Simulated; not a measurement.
# How long does r²SCAN take for C6H5NOS?

C6H5NOS (SMILES COc1cc(C#N)cs1) has 14 atoms, and is taken here as neutral and with spin multiplicity 1. A run at the r²SCAN-D4/def2-SVP level (155 basis functions) took 1.9 s, on 4 threads of an Arm Neoverse V2. Every run below took under ten seconds.

Neighbour distances include: C–S 1.72 to 1.74 Å, C–O 1.35 to 1.41 Å, C–N 1.15 Å, C–C 1.36 to 1.43 Å. Single points, computed with an electronic-structure code. Hardware for each run: 4 threads of an Arm Neoverse V2.

| Method | Basis | Energy (hartree) | Wall time | Notes |
| --- | --- | --- | --- | --- |
| r²SCAN-D4 | def2-SVP (155 functions) | −759.14911 | 1.9 s | no search from other starts |
| HF | STO-3G (54 functions) | −748.06182 | 0.22 s |  |

No cost ratio is given, since the runs differ in settings.

The r²SCAN-D4/def2-SVP run was launched with `dft run input.yaml --threads 4 --pin off --max-ram 7830MiB --events-out events.jsonl --progress --plain --runs-dir runs`.

Each time is the wall time of a single run on a shared host, where other jobs can slow it. The times of the program are those of a development build of December 2026. Unless noted, its times include a search for a lower state from other starts. Results belong to these settings; their convergence is not shown here.
